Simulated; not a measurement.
# What PBE and CCSD(T) cost for MoOF4

MoOF4 has 6 atoms, and is taken here with a charge of +1 and with spin multiplicity 2. A run at the CCSD(T)/def2-SVP level (101 basis functions) took 16 s, on 4 threads of an Arm Neoverse V2, building on an earlier run.

Neighbour distances: Mo–F 1.85 Å, Mo–O 1.67 Å. Single points, computed with an electronic-structure code. Settings: unrestricted; no search from other starts; core potential; started from an earlier run. Each run used 4 threads of an Arm Neoverse V2.
- PBE-D4 (def2-TZVP, 195 functions): 11 s; energy −542.36817 hartree
- r²SCAN-D4 (def2-TZVP, 195 functions): 18 s; energy −542.60396 hartree
- PBE0-D4 (def2-TZVP, 195 functions): 12 s; energy −542.24308 hartree
- CCSD(T) (def2-SVP, 101 functions; 5 frozen orbitals): 16 s; energy −540.69538 hartree, correlation energy −1.37461 hartree

No ratio to PBE-D4/def2-TZVP is drawn for r²SCAN-D4/def2-TZVP, PBE0-D4/def2-TZVP or CCSD(T)/def2-SVP, because of different settings or a start from an earlier run.

The CCSD(T)/def2-SVP run was launched with `dft run in.yaml --threads 4 --pin off --events-out ev --progress --plain --max-ram 3916MiB`.

Times are wall-clock times, each measured once on a shared host, where other jobs can slow it. The program was a development build of December 2026, and later builds may differ in speed. The results hold for the settings shown, and need not be converged.
